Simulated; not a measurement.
# What LDA and CCSD(T) cost for C2H12ClGeNSi2

C2H12ClGeNSi2 (SMILES C[SiH](C)[N]([GeH3])[SiH2]Cl) has 19 atoms, and is taken here as neutral and with spin multiplicity 1. A run at the CCSD(T)/def2-TZVPP level (435 basis functions) finished in 24 s, on one NVIDIA H100 GPU and 4 threads of an AMD EPYC 7R13 (Zen 3). Every run below took under a minute.

Neighbour distances include: Ge–N 1.86 Å, Si–Cl 2.07 Å, Si–N 1.70 to 1.75 Å, Si–C 1.87 Å. Single points, computed with an electronic-structure code. Hardware for each run: one NVIDIA H100 GPU and 4 threads of an AMD EPYC 7R13 (Zen 3).

| Method | Basis | Energy (hartree) | Correlation energy (hartree) | HOMO–LUMO gap (eV) | Dipole (D) | Wall time | Notes |
| --- | --- | --- | --- | --- | --- | --- | --- |
| LDA | def2-TZVPP (435 functions) | −3246.37463 | – | 5.30 | – | 5.5 s |  |
| revPBE-D4 | def2-TZVPP (435 functions) | −3254.23079 | – | 5.56 | – | 10 s |  |
| B97M-V | def2-TZVPP (435 functions) | −3253.94866 | – | 6.10 | – | 9.0 s |  |
| r²SCAN-D4 | def2-TZVPP (435 functions) | −3254.43440 | – | 6.06 | 1.43 | 14 s | also forces |
| HSE06-D4 | def2-TZVPP (435 functions) | −3253.76188 | – | 6.86 | – | 12 s |  |
| LC-ωPBE | def2-TZVPP (435 functions) | −3253.94421 | – | 12.51 | – | 7.0 s |  |
| PBE0-D4 | def2-TZVPP (435 functions) | −3253.79207 | – | 7.63 | – | 9.5 s |  |
| B2PLYP | def2-TZVPP (435 functions) | −3253.73486 | – | – | – | 6.0 s | 27 frozen orbitals |
| MP2 | def2-QZVPP (830 functions) | −3251.82745 | −1.60707 | – | – | 13 s | 27 frozen orbitals |
| RPA@PBE | def2-TZVPP (435 functions) | −3252.18263 | −2.14764 | – | – | 6.5 s | 27 frozen orbitals |
| CCSD(T) | def2-TZVPP (435 functions) | −3251.54279 | −1.40248 | – | – | 24 s | 27 frozen orbitals |

No ratio to LDA/def2-TZVPP is drawn for the higher levels, because of different settings or a GPU on a shared host.

The CCSD(T)/def2-TZVPP run was launched with `dft run in.yaml --threads 4 --pin off --events-out ev --progress --plain --max-ram 66560MiB --backend cuda --devices 0, --max-vram 37GiB`.

Times are wall-clock times, each measured once on a shared host, where other jobs can slow it. Other jobs may have used the GPU too. The times of the program are those of a development build of December 2026. Unless noted, its times include a search for a lower state from other starts. The results hold for the settings shown, and need not be converged.
